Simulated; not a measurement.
# What r²SCAN and CCSD(T) cost for C3H11BGe

C3H11BGe (SMILES BC(C)[CH2][GeH3]) has 16 atoms, and is taken here as neutral and with spin multiplicity 1. A run at the CCSD(T)/def2-SVP level (143 basis functions) finished in 16 s, on 2 threads of an Intel Xeon 6975P-C (Granite Rapids).

Neighbour distances include: Ge–C 1.98 Å, C–C 1.53 to 1.56 Å, B–C 1.56 Å, Ge–H 1.54 Å. Single points, run with an electronic-structure code. Each run used 2 threads of an Intel Xeon 6975P-C (Granite Rapids).

| Method | Basis | Energy (hartree) | Correlation energy (hartree) | Wall time | Notes |
| --- | --- | --- | --- | --- | --- |
| MP2 | def2-TZVPP (326 functions) | −2220.97840 | −0.90177 | 8.4 s | 13 frozen orbitals |
| CCSD(T) | def2-SVP (143 functions) | −2220.50708 | −0.84875 | 16 s | 13 frozen orbitals |

No cost ratio is given, since the runs differ in settings.

Another geometry was used too. Neighbour distances include: Ge–C 1.97 Å, C–C 1.53 Å, B–C 1.57 Å, Ge–H 1.50 Å. Single point, computed with an electronic-structure code. Settings: def2-SVP (143 functions); no search from other starts. r²SCAN-D4 took 1.6 s on 2 threads of an Intel Xeon 6975P-C (Granite Rapids). Result: energy −2222.27677 hartree, HOMO–LUMO gap 5.15 eV.

The CCSD(T)/def2-SVP run was launched with `dft run input.yaml --threads 2 --pin off --max-ram 5220MiB --events-out events.jsonl --progress --plain --runs-dir runs`.

Each time is the wall time of a single run on a host shared with other jobs, which makes it rough. The program was a development build of December 2026, and later builds may differ in speed. Unless noted, its times include a search for a lower state from other starts. The results hold for the settings shown, and need not be converged.
